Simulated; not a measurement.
How long does CCSD(T) take for ZrNH3?

ZrNH3 has 5 atoms, and is taken here with a charge of +1 and with spin multiplicity 2. A run at the CCSD(T)/def2-SVP level (60 basis functions) finished in 3.1 min, on 1 thread of an Arm Neoverse V2. Every run below took under five minutes.

Neighbour distances: Zr–N 2.29 Å, N–H 1.02 Å. Single points, computed with an electronic-structure code. Settings: def2-SVP (60 functions); core potential. Each run used 1 thread of an Arm Neoverse V2.

Method          Energy (hartree)  Correlation energy (hartree)  Wall time  Notes
PBE             −103.16544        –                             33 s       unrestricted
r²SCAN          −103.22098        –                             2.4 min    unrestricted
HF              −102.42962        –                             9.0 s      unrestricted
B3LYP           −103.24985        –                             43 s       unrestricted
PBE0            −103.15504        –                             20 s       unrestricted
ωB97M-V         −103.11537        –                             71 s       unrestricted
B2PLYP          −103.01214        –                             19 s       5 frozen orbitals; unrestricted
RPA@PBE         −102.79927        −0.38683                      48 s       5 frozen orbitals; unrestricted
SC-NEVPT2(9,9)  −102.62193        –                             32 s       frozen core; restricted open-shell
CCSD(T)         −102.66158        −0.25909                      3.1 min    5 frozen orbitals; restricted open-shell

No ratio to PBE is drawn for the higher levels, because of different settings or searches for a lower state. ⟨S²⟩ of the unrestricted determinant reaches 1.72, against 0.75 for a pure spin state.

The CCSD(T) run was launched with:
    dft run in.yaml --threads 1 --pin off --events-out ev --progress --plain --max-ram 2393MiB

Times are wall-clock times, each measured once on a shared host, where other jobs can slow it. The times of the program are those of a development build of December 2026. Unless noted, its times include a search for a lower state from other starts. The results hold for the settings shown, and need not be converged.
